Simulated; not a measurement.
How long does HSE06 take for Hf32O63F?

The system is a supercell of composition Hf32O63F with a charge of +1 per cell. A run at the HSE06 level (96 atoms, 1×1×1 k mesh) finished in 46 s, on one NVIDIA H100 GPU and 4 threads of an AMD EPYC 7R13 (Zen 3), building on an earlier run. Every run below took under five minutes.

Cell: 96 atoms, edges of 10.589, 11.438 and 10.203 Å, angles of 90°, 90° and 62.4°, 11.41 Å³ per atom. Single points with forces, computed with an electronic-structure code. Settings: a 1×1×1 k mesh; no spin polarisation. Each run used one NVIDIA H100 GPU and 4 threads of an AMD EPYC 7R13 (Zen 3).

Method  Basis                         Gap (eV)  Largest force (eV/Å)  Wall time  Notes
PBE     PAW (an earlier set), 420 eV  4.47      0.011                 4.8 s      started from an earlier run
r²SCAN  PAW (an earlier set), 500 eV  4.97      0.105                 11 s
HSE06   PAW (an earlier set), 420 eV  6.12      0.164                 46 s       started from an earlier run; also populations and analysis of states

No ratio to PBE is drawn for r²SCAN or HSE06, since the runs differ in settings. The gap is 1.65 eV wider with HSE06 than with PBE.

Another structure of this composition, at the start: 96 atoms, edges of 10.457, 10.035 and 10.083 Å, angles of 90°, 11.02 Å³ per atom. Relaxation of the atoms, run with an electronic-structure code. Further output: populations and analysis of states. Settings: plane waves to 420 eV with PAW; a 1×1×1 shifted k mesh; no spin polarisation; symmetry off. HSE06 took 83 s on one NVIDIA GB200 GPU and 8 threads of an Arm Neoverse V2. Result: gap 6.30 eV.

The HSE06 (relaxation) run was launched with:
    dft run in.yaml --threads 8 --pin off --max-ram 118750MiB --runs-dir r --events-out ev --progress --plain --backend cuda --devices 0, --max-vram 170GiB

Times are wall-clock times, each measured once on a host shared with other jobs, which makes it rough. Other jobs may have used the GPU too. The program was a development build of December 2026, and later builds may differ in speed. Gaps lie between the cell's highest filled and lowest empty level on the k mesh. Results belong to these settings; their convergence is not shown here.
